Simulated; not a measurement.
# The cost of calculations on Ga8Sb7As

The system is a periodic cell of composition Ga8Sb7As. A run at the r²SCAN level (64 atoms, 1×1×1 shifted k mesh) finished in 20 s, on one NVIDIA H100 GPU and 4 threads of an AMD EPYC 7R13 (Zen 3). Every run below took under a minute.

Cell: 64 atoms, edges of 12.106 Å, angles of 90°, 27.72 Å³ per atom. Single point with forces, populations and analysis of states, run with an electronic-structure code. Settings: plane waves to 500 eV with PAW; a 1×1×1 shifted k mesh; no spin polarisation; symmetry off. r²SCAN took 20 s on one NVIDIA H100 GPU and 4 threads of an AMD EPYC 7R13 (Zen 3). Result: gap 1.09 eV, largest force 0.039 eV/Å.

Starting cell: 64 atoms, space group P1, edges of 12.118 Å, angles of 90°, 27.80 Å³ per atom. Relaxation of the atoms and part of the cell, computed with an electronic-structure code. Further output: populations. Settings: plane waves to 420 eV with PAW; a 1×1×1 shifted k mesh; no spin polarisation; symmetry off. PBEsol took 32 s on one NVIDIA H100 GPU and 4 threads of an AMD EPYC 7R13 (Zen 3). Result: relaxed volume 27.72 Å³/atom, gap 0.71 eV.

The r²SCAN run was launched with `dft run in.yaml --threads 4 --pin off --max-ram 61750MiB --runs-dir r --events-out ev --progress --plain --backend cuda --devices 0, --max-vram 37GiB`.

Times are wall-clock times, each measured once on a host shared with other jobs, which makes it rough. Other jobs may have used the GPU too. The times of the program are those of a development build of December 2026. Gaps are read on the k mesh, which can miss the band edges. The results hold for the settings shown, and need not be converged.
